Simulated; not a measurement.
# The cost of calculations on CH6BN

CH6BN has 9 atoms, and is taken here with a charge of −1 and with spin multiplicity 2. A run at the MP2/def2-TZVP level (129 basis functions) finished in 2.3 s, on 1 thread of an Arm Neoverse V1. Every run below took under ten seconds.

Neighbour distances include: B–N 1.54 Å, B–C 1.62 Å, N–H 1.02 to 1.03 Å, C–H 1.11 to 1.13 Å. Single points, computed with an electronic-structure code. Settings: def2-TZVP (129 functions); unrestricted. Each one ran with 1 thread of an Arm Neoverse V1.

| Method | Energy (hartree) | Correlation energy (hartree) | Wall time | Notes |
| --- | --- | --- | --- | --- |
| PBE | −121.16955 | – | 5.1 s |  |
| r²SCAN | −121.26606 | – | 8.4 s |  |
| HF | −120.49206 | – | 1.5 s |  |
| B3LYP | −121.35485 | – | 5.1 s |  |
| MP2 | −120.99662 | −0.50457 | 2.3 s | 3 frozen orbitals |

No ratio to PBE is drawn for r²SCAN, B3LYP or MP2, because of searches for a lower state.

The MP2 run was launched with `dft run molecule.yaml --threads 1 --pin off --max-ram 3480MiB --events-out events.jsonl --progress --plain --runs-dir runs`.

Each time is the wall time of a single run on a host shared with other jobs, which makes it rough. The times of the program are those of a development build of December 2026. Unless noted, its times include a search for a lower state from other starts. The results hold for the settings shown, and need not be converged.
